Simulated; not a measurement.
# C3H4O3Zn at 2 levels of theory: results, times and hardware

C3H4O3Zn has 11 atoms, and is taken here as neutral and with spin multiplicity 1. A run at the r²SCAN-D4/def2-SVP level (135 basis functions) needed 3.9 s, on 2 threads of an Arm Neoverse V2.

Neighbour distances include: Zn–C 2.07 to 2.08 Å, C–O 1.30 to 1.36 Å, Zn–H 1.49 Å, O–H 0.97 Å. Single points, computed with an electronic-structure code. Hardware for each run: 2 threads of an Arm Neoverse V2.

| Method | Basis | Energy (hartree) | HOMO–LUMO gap (eV) | Wall time | Notes |
| --- | --- | --- | --- | --- | --- |
| r²SCAN-D4 | def2-SVP (135 functions) | −2120.88878 | 1.67 | 3.9 s | no search from other starts |
| HF | STO-3G (52 functions) | −2093.03436 | – | 6.3 s |  |

No ratio is drawn from the two times, since the runs differ in settings.

The r²SCAN-D4/def2-SVP run was launched with `dft run input.yaml --threads 2 --pin off --max-ram 6090MiB --events-out events.jsonl --progress --plain --runs-dir runs`.

Times are wall-clock times, each measured once on a host shared with other jobs, which makes it rough. The times of the program are those of a development build of December 2026. Unless noted, its times include a search for a lower state from other starts. The results hold for the settings shown, and need not be converged.
